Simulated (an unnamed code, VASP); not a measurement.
What r²SCAN cost for PdAgF3

The system is a crystal of composition PdAgF3. A relaxation of cell and atoms at the r²SCAN+rVV10 level (10 atoms, 6×6×6 k mesh) took 49 s in the unnamed code, on 4 threads of an Arm Neoverse V2.

Starting cell: 10 atoms, space group I4/mcm, edges of 5.809 Å, angles of 120.6°, 120.6° and 89°, 13.73 Å³ per atom. Relaxation of cell and atoms, computed with the unnamed code. Further output: fields on a grid. Settings: plane waves to 500 eV with PAW; a 6×6×6 k mesh; no spin polarisation. r²SCAN+rVV10 took 49 s on 4 threads of an Arm Neoverse V2. Result: relaxed volume 13.67 Å³/atom, no gap.

The cell is the same as at the start above. Single point with forces, stress and fields on a grid, computed with VASP 6.6.1. Settings: plane waves to 600 eV with PAW (Ag, F, Pd); a 6×6×6 k mesh; no spin polarisation; PBEsol. Result: no gap, pressure −0.3 GPa, largest force 0.006 eV/Å.

The r²SCAN+rVV10 run was launched with:
    dft run input.yaml --threads 4 --pin off --max-ram 4608MiB --backend cpu --events-out ev --progress --plain --runs-dir out

Each time is the wall time of a single run on a host shared with other jobs, which makes it rough. The unnamed code was a development build of December 2026, and later builds may differ in speed. The results hold for the settings shown, and need not be converged.
